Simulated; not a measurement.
# How long does CCSD(T) take for CFSe?

CFSe (SMILES F[C]=[Se]) has 3 atoms, and is taken here as neutral and with spin multiplicity 2. A run at the CCSD(T)/def2-TZVPP level (110 basis functions) needed 20 s, on 1 thread of an Intel Xeon 6975P-C (Granite Rapids).

Neighbour distances: C–Se 1.73 Å, C–F 1.30 Å. Single points, run with an electronic-structure code. Settings: unrestricted. Each run used 1 thread of an Intel Xeon 6975P-C (Granite Rapids).
- PBE0 (def2-TZVPD, 134 functions; also forces): 4.2 s; energy −2539.03743 hartree, dipole 0.37 D
- CCSD(T) (def2-TZVPP, 110 functions; 11 frozen orbitals): 20 s; energy −2537.79165 hartree, correlation energy −0.67286 hartree

No cost ratio is given, since the runs differ in settings. ⟨S²⟩ of the unrestricted determinant reaches 1.17, against 0.75 for a pure spin state. The T1 diagnostic reaches 0.050, so coupled cluster is less dependable here than usual.

Another geometry was used too. Neighbour distances: C–Se 1.72 Å, C–F 1.31 Å. Single point, run with an electronic-structure code. Settings: def2-SVP (60 functions); unrestricted; no search from other starts. r²SCAN-D4 took 8.9 s on 1 thread of an Intel Xeon at 2.5 GHz (Skylake/Cascade Lake). Result: energy −2538.93556 hartree.

A busy host probably lengthened the run of r²SCAN-D4.

The CCSD(T)/def2-TZVPP run was launched with `dft run input.yaml --threads 1 --pin off --max-ram 2610MiB --events-out events.jsonl --progress --plain --runs-dir runs`.

Times are wall-clock times, each measured once on a host shared with other jobs, which makes it rough. The times of the program are those of a development build of December 2026. Unless noted, its times include a search for a lower state from other starts. Results belong to these settings; their convergence is not shown here.
